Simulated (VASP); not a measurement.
The cost of calculations on Se3Br

The system is a crystal of composition Se3Br. A run at the r²SCAN level (4 atoms, 16×16×16 k mesh) took 2.1 h in VASP, with 1 MPI rank on an Intel Xeon.

Cell: 4 atoms, space group I4/mmm, edges of 8.898 Å, angles of 155.3°, 155.3° and 35.2°, 30.66 Å³ per atom. Single points with forces and stress, computed with VASP 6.6.1. Settings: a 16×16×16 k mesh; no spin polarisation.

Method  Basis                 Gap (eV)  Pressure (GPa)  Wall time  Hardware
LDA     PAW (Br, Se), 500 eV  none      −3.1            36 min     1 MPI rank, Intel Xeon (Emerald Rapids)
PBE     PAW (Br, Se), 500 eV  none      0.1             61 min     1 MPI rank, AMD EPYC (Zen 5)
r²SCAN  PAW (Br, Se), 550 eV  none      −1.1            2.1 h      1 MPI rank, Intel Xeon

No ratio to PBE is drawn for r²SCAN, since the runs differ in hardware and settings. The time of r²SCAN includes a first step with PBE, which took 34 min.

Each step of the r²SCAN run was launched with:
    mpirun -np 1 vasp_std > vasp.out

Times are wall-clock times, each measured once on a shared host, where other jobs can slow it. The results hold for the settings shown, and need not be converged.
